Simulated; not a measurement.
# Timings for C2H4Ga2: HF and r²SCAN

C2H4Ga2 has 8 atoms, and is taken here as neutral and with spin multiplicity 1. A run at the r²SCAN-D4/def2-SVP level (112 basis functions) needed 1.2 s, on 2 threads of an Intel Xeon 6975P-C (Granite Rapids). Every run below took under ten seconds.

Neighbour distances: Ga–C 2.01 to 2.14 Å, C–C 1.34 Å, Ga–H 1.60 to 1.62 Å, C–H 1.10 Å. Single points, computed with an electronic-structure code. Hardware for each run: 2 threads of an Intel Xeon 6975P-C (Granite Rapids).

| Method | Basis | Energy (hartree) | HOMO–LUMO gap (eV) | Wall time | Notes |
| --- | --- | --- | --- | --- | --- |
| r²SCAN-D4 | def2-SVP (112 functions) | −3927.63304 | 2.43 | 1.2 s | no search from other starts |
| HF | STO-3G (50 functions) | −3878.72911 | – | 2.6 s |  |

No cost ratio is given, since the runs differ in settings.

The r²SCAN-D4/def2-SVP run was launched with `dft run input.yaml --threads 2 --pin off --max-ram 4350MiB --events-out events.jsonl --progress --plain --runs-dir runs`.

Times are wall-clock times, each measured once on a host shared with other jobs, which makes it rough. The program was a development build of December 2026, and later builds may differ in speed. Unless noted, its times include a search for a lower state from other starts. Results belong to these settings; their convergence is not shown here.
